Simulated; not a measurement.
# NaNH2: results and run times by method

NaNH2 has 4 atoms, and is taken here with a charge of +1 and with spin multiplicity 2. A run at the full CI/STO-3G level (16 basis functions) took 98 s, on 1 thread of an Arm Neoverse V2. Every run below took under five minutes.

Neighbour distances: Na–N 2.08 Å, N–H 1.01 Å. Single points, run with an electronic-structure code. Settings: STO-3G (16 functions); unrestricted. Each run used 1 thread of an Arm Neoverse V2.

| Method | Energy (hartree) | Correlation energy (hartree) | Wall time | Notes |
| --- | --- | --- | --- | --- |
| PBE | −215.13492 | – | 1.3 s |  |
| SVWN5 | −213.98300 | – | 0.80 s |  |
| r²SCAN | −215.28554 | – | 3.6 s |  |
| HF | −214.67899 | – | 0.08 s |  |
| B3LYP | −215.33399 | – | 1.5 s |  |
| PBE0 | −215.18546 | – | 1.6 s |  |
| ωB97M-V | −215.34606 | – | 21 s |  |
| B2PLYP | −215.15972 | – | 1.9 s | 2 frozen orbitals |
| MP2 | −214.75112 | −0.07212 | 0.08 s | 2 frozen orbitals |
| RPA@PBE | −214.82127 | −0.14793 | 1.6 s | 2 frozen orbitals |
| CCSD(T) | −214.76835 | −0.08936 | 0.16 s | 2 frozen orbitals |
| CCSDT | −214.76841 | −0.08941 | 0.78 s | 2 frozen orbitals |
| CCSDT(Q) | −214.76828 | −0.08928 | 1.1 s | 2 frozen orbitals |
| CCSDTQ | −214.76829 | −0.08929 | 50 s | 2 frozen orbitals |
| full CI | −214.76826 | – | 98 s | 2 frozen orbitals |

No ratio to PBE is drawn for the higher levels, because of different settings or searches for a lower state.

The full CI run was launched with `dft run input.yaml --threads 1 --pin off --max-ram 2610MiB --events-out events.jsonl --progress --plain --runs-dir runs`.

Each time is the wall time of a single run on a shared host, where other jobs can slow it. The times of the program are those of a development build of December 2026. Unless noted, its times include a search for a lower state from other starts. Results belong to these settings; their convergence is not shown here.
